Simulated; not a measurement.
# What HF and r²SCAN cost for LiMgBH

LiMgBH has 4 atoms, and is taken here as neutral and with spin multiplicity 2. A run at the r²SCAN-D4/def2-SVP level (46 basis functions) took 4.8 s, on 1 thread of an Intel Xeon at 2.5 GHz (Skylake/Cascade Lake). Every run below took under ten seconds.

Neighbour distances: Mg–B 2.09 Å, Li–Mg 3.07 Å, Li–B 2.05 Å, Li–H 1.59 Å. Single points, run with an electronic-structure code. Settings: unrestricted. Hardware for each run: 1 thread of an Intel Xeon at 2.5 GHz (Skylake/Cascade Lake).

| Method | Basis | Energy (hartree) | Wall time | Notes |
| --- | --- | --- | --- | --- |
| r²SCAN-D4 | def2-SVP (46 functions) | −232.71257 | 4.8 s | no search from other starts |
| HF | STO-3G (20 functions) | −229.19430 | 1.1 s |  |

No ratio is drawn from the two times, since the runs differ in settings. ⟨S²⟩ of the unrestricted determinant reaches 1.38, against 0.75 for a pure spin state.

The r²SCAN-D4/def2-SVP run was launched with `dft run input.yaml --threads 1 --pin off --max-ram 2610MiB --events-out events.jsonl --progress --plain --runs-dir runs`.

Each time is the wall time of a single run on a host shared with other jobs, which makes it rough. The program was a development build of December 2026, and later builds may differ in speed. Unless noted, its times include a search for a lower state from other starts. The results hold for the settings shown, and need not be converged.
